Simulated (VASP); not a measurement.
# Timings for Cs3SrPb4Br12: PBE and r²SCAN

The system is a supercell of composition Cs3SrPb4Br12 with a charge of +1 per cell. A run at the r²SCAN level (20 atoms, 2×2×2 k mesh) needed 22 min in VASP, with 1 MPI rank on an Intel Xeon Platinum 8488C (Sapphire Rapids).

Cell: 20 atoms, edges of 10.167 Å, angles of 109.5°, 40.45 Å³ per atom. Single points with forces and stress, computed with VASP 6.6.1. Settings: plane waves to 520 eV with PAW (Br, Cs_sv, Pb_d, Sr_sv); a 2×2×2 k mesh; no spin polarisation.

| Method | Largest force (eV/Å) | Wall time | Hardware | Notes |
| --- | --- | --- | --- | --- |
| PBE | 0.032 | 23 min | 1 MPI rank, AMD EPYC 7R43 (Zen 3) |  |
| r²SCAN | 0.059 | 22 min | 1 MPI rank, Intel Xeon Platinum 8488C (Sapphire Rapids) | also field gradients |

No ratio is drawn from the two times, since the runs differ in hardware and settings. The time of r²SCAN includes a first step with PBE, which took 5.3 min. A busy host probably lengthened the run of PBE.

Each step of the r²SCAN run was launched with `mpirun -np 1 vasp_std > vasp.out`.

Times are wall-clock times, each measured once on a host shared with other jobs, which makes it rough. The results hold for the settings shown, and need not be converged.
